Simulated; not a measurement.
The cost of calculations on C2H3Sb

C2H3Sb (SMILES [CH]1=[CH][SbH]1) has 6 atoms, and is taken here as neutral and with spin multiplicity 1. A run at the CCSD(T)/def2-TZVPP level (154 basis functions) took 20 s, on 1 thread of an Intel Xeon 6975P-C (Granite Rapids). Every run below took under a minute.

Neighbour distances: C–Sb 2.17 Å, C–C 1.29 Å, Sb–H 1.74 Å, C–H 1.07 Å. Single points, run with an electronic-structure code. Each one ran with 1 thread of an Intel Xeon 6975P-C (Granite Rapids).

Method     Basis                    Energy (hartree)  HOMO–LUMO gap (eV)  Wall time  Notes
r²SCAN-D4  def2-SVP (69 functions)  −318.15527        4.76                0.84 s     no search from other starts; core potential
HF         STO-3G (40 functions)    −6327.79477       –                   0.24 s

No cost ratio is given, since the runs differ in settings.

Another geometry was used too. Neighbour distances: C–Sb 2.19 Å, C–C 1.30 Å, Sb–H 1.74 Å, C–H 1.09 Å. Single point, run with an electronic-structure code. Settings: def2-TZVPP (154 functions); core potential. CCSD(T) (6 frozen orbitals) took 20 s on 1 thread of an Intel Xeon 6975P-C (Granite Rapids). Result: energy −317.38036 hartree, correlation energy −0.70787 hartree.

The CCSD(T)/def2-TZVPP run was launched with:
    dft run input.yaml --threads 1 --pin off --max-ram 2610MiB --events-out events.jsonl --progress --plain --runs-dir runs

Times are wall-clock times, each measured once on a shared host, where other jobs can slow it. The times of the program are those of a development build of December 2026. Unless noted, its times include a search for a lower state from other starts. Results belong to these settings; their convergence is not shown here.
